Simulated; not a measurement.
# How long does CCSD(T) take for BGeNH5?

BGeNH5 has 8 atoms, and is taken here with a charge of +1 and with spin multiplicity 1. A run at the CCSD(T)/def2-TZVPP level (180 basis functions) took 1.7 min, on 2 threads of an Arm Neoverse N1. Every run below took under five minutes.

Neighbour distances include: Ge–N 1.63 Å, B–Ge 2.08 Å, N–H 1.01 Å, B–H 1.18 Å. No bond of normal length joins BGeNH3 and H2, which come within 2.57 Å. Single points, run with an electronic-structure code. Settings: def2-TZVPP (180 functions). Hardware for each run: 2 threads of an Arm Neoverse N1.

| Method | Energy (hartree) | Correlation energy (hartree) | HOMO–LUMO gap (eV) | Wall time | Notes |
| --- | --- | --- | --- | --- | --- |
| PBE-D4 | −2158.81608 | – | – | 3.0 s |  |
| r²SCAN-D4 | −2159.17609 | – | – | 6.5 s |  |
| B3LYP-D4 | −2159.30308 | – | – | 4.5 s |  |
| PBE0-D4 | −2158.86729 | – | 4.60 | 4.2 s |  |
| ωB97M-V | −2159.06934 | – | – | 16 s |  |
| CCSD(T) | −2157.66481 | −0.61989 | – | 1.7 min | 11 frozen orbitals |

On like hardware and at like settings, r²SCAN-D4 took about 2.2 times as long as PBE-D4, ωB97M-V about 5.3 times and CCSD(T) about 34 times.

The CCSD(T) run was launched with `dft run in.yaml --threads 2 --pin off --events-out ev --progress --plain --max-ram 4352MiB`.

Each time is the wall time of a single run on a shared host, where other jobs can slow it. The program was a development build of December 2026, and later builds may differ in speed. Unless noted, its times include a search for a lower state from other starts. Results belong to these settings; their convergence is not shown here.
